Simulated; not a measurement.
# Timings for BGeSiF2: HF and r²SCAN

BGeSiF2 has 5 atoms, and is taken here as neutral and with spin multiplicity 2. A run at the r²SCAN-D4/def2-SVP level (92 basis functions) needed 4.2 s, on 2 threads of an Arm Neoverse V2. Every run below took under ten seconds.

Neighbour distances: Ge–Si 2.84 Å, Ge–F 1.82 to 1.87 Å, B–Ge 1.94 Å, B–Si 1.84 Å. Single points, computed with an electronic-structure code. Settings: unrestricted. Each one ran with 2 threads of an Arm Neoverse V2.

| Method | Basis | Energy (hartree) | Wall time | Notes |
| --- | --- | --- | --- | --- |
| r²SCAN-D4 | def2-SVP (92 functions) | −2590.28724 | 4.2 s | no search from other starts |
| HF | STO-3G (42 functions) | −2557.60422 | 1.7 s |  |

No cost ratio is given, since the runs differ in settings. ⟨S²⟩ of the unrestricted determinant reaches 1.49, against 0.75 for a pure spin state.

The r²SCAN-D4/def2-SVP run was launched with `dft run input.yaml --threads 2 --pin off --max-ram 4350MiB --events-out events.jsonl --progress --plain --runs-dir runs`.

Times are wall-clock times, each measured once on a host shared with other jobs, which makes it rough. The times of the program are those of a development build of December 2026. Unless noted, its times include a search for a lower state from other starts. The results hold for the settings shown, and need not be converged.
